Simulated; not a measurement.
# Timings for LuBr3: PBEsol and r²SCAN

The system is a periodic cell of composition LuBr3. A relaxation of cell and atoms at the r²SCAN+rVV10 level (8 atoms, 4×4×4 k mesh) needed 4.3 min, on 4 threads of an Arm Neoverse V2. Every run below took under five minutes.

Starting cell: 8 atoms, space group P-1, edges of 6.910, 7.326 and 6.923 Å, angles of 68.4°, 60.2° and 73.7°, 35.08 Å³ per atom. Relaxation of cell and atoms, run with an electronic-structure code. Settings: plane waves to 500 eV with PAW; a 4×4×4 k mesh; no spin polarisation. r²SCAN+rVV10 took 4.3 min on 4 threads of an Arm Neoverse V2. Result: relaxed volume 32.67 Å³/atom, gap 4.28 eV.

Starting cell: 8 atoms, space group P1, edges of 6.946, 7.185 and 6.912 Å, angles of 67.8°, 60° and 74°, 34.38 Å³ per atom. Relaxation of cell and atoms, run with an electronic-structure code. Further output: fields on a grid. Settings: plane waves to 420 eV with PAW; a 4×4×4 k mesh; no spin polarisation. PBEsol took 4.8 min on 4 threads of an Arm Neoverse V2. Result: relaxed volume 34.60 Å³/atom, gap 4.04 eV.

The r²SCAN+rVV10 run was launched with `dft run input.yaml --threads 4 --pin off --max-ram 4608MiB --backend cpu --events-out ev --progress --plain --runs-dir out`.

Times are wall-clock times, each measured once on a host shared with other jobs, which makes it rough. The program was a development build of December 2026, and later builds may differ in speed. Gaps are read on the k mesh, which can miss the band edges. The results hold for the settings shown, and need not be converged.
